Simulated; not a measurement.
# CCl3HfNO at 11 levels of theory: results, times and hardware

CCl3HfNO (SMILES O=C=[N][Hf]([Cl])([Cl])[Cl]) has 7 atoms, and is taken here as neutral and with spin multiplicity 1. A run at the CCSD(T)/def2-TZVPP level (275 basis functions) needed 9.0 min, on 4 threads of an Arm Neoverse V2. Every run below took under ten minutes.

Neighbour distances: Hf–Cl 2.32 Å, Hf–N 2.00 Å, C–O 1.16 Å, C–N 1.21 Å. Single points, computed with an electronic-structure code. Settings: core potential. Hardware for each run: 4 threads of an Arm Neoverse V2.

| Method | Basis | Energy (hartree) | Correlation energy (hartree) | HOMO–LUMO gap (eV) | Dipole (D) | Wall time | Notes |
| --- | --- | --- | --- | --- | --- | --- | --- |
| LDA | def2-TZVPP (275 functions) | −1591.27104 | – | 5.01 | – | 1.8 s |  |
| revPBE-D4 | def2-TZVPP (275 functions) | −1596.91030 | – | 5.08 | – | 3.4 s |  |
| B97M-V | def2-TZVPP (275 functions) | −1596.77229 | – | 5.69 | – | 14 s |  |
| r²SCAN-D4 | def2-TZVPP (275 functions) | −1596.99997 | – | 5.57 | 0.13 | 9.0 s | also forces |
| HSE06-D4 | def2-TZVPP (275 functions) | −1596.46470 | – | 6.47 | – | 6.5 s |  |
| LC-ωPBE | def2-TZVPP (275 functions) | −1596.65800 | – | 12.14 | – | 4.2 s |  |
| PBE0-D4 | def2-TZVPP (275 functions) | −1596.49649 | – | 7.24 | – | 6.0 s |  |
| B2PLYP | def2-TZVPP (275 functions) | −1596.54029 | – | – | – | 9.5 s | 18 frozen orbitals |
| MP2 | def2-QZVPP (462 functions) | −1595.24273 | −1.58132 | – | – | 22 s | 18 frozen orbitals |
| RPA@PBE | def2-TZVPP (275 functions) | −1595.72186 | −2.20789 | – | – | 9.0 s | 18 frozen orbitals |
| CCSD(T) | def2-TZVPP (275 functions) | −1595.14879 | −1.53275 | – | – | 9.0 min | 18 frozen orbitals |

At the same numerical settings on the same kind of machine, B2PLYP/def2-TZVPP took about 5.3 times as long as LDA/def2-TZVPP, RPA@PBE/def2-TZVPP about 5.0 times and CCSD(T)/def2-TZVPP about 300 times. No ratio to LDA/def2-TZVPP is drawn for r²SCAN-D4/def2-TZVPP or MP2/def2-QZVPP, since the runs differ in settings.

The CCSD(T)/def2-TZVPP run was launched with `dft run in.yaml --threads 4 --pin off --events-out ev --progress --plain --max-ram 11315MiB`.

Each time is the wall time of a single run on a host shared with other jobs, which makes it rough. The times of the program are those of a development build of December 2026. Unless noted, its times include a search for a lower state from other starts. The results hold for the settings shown, and need not be converged.
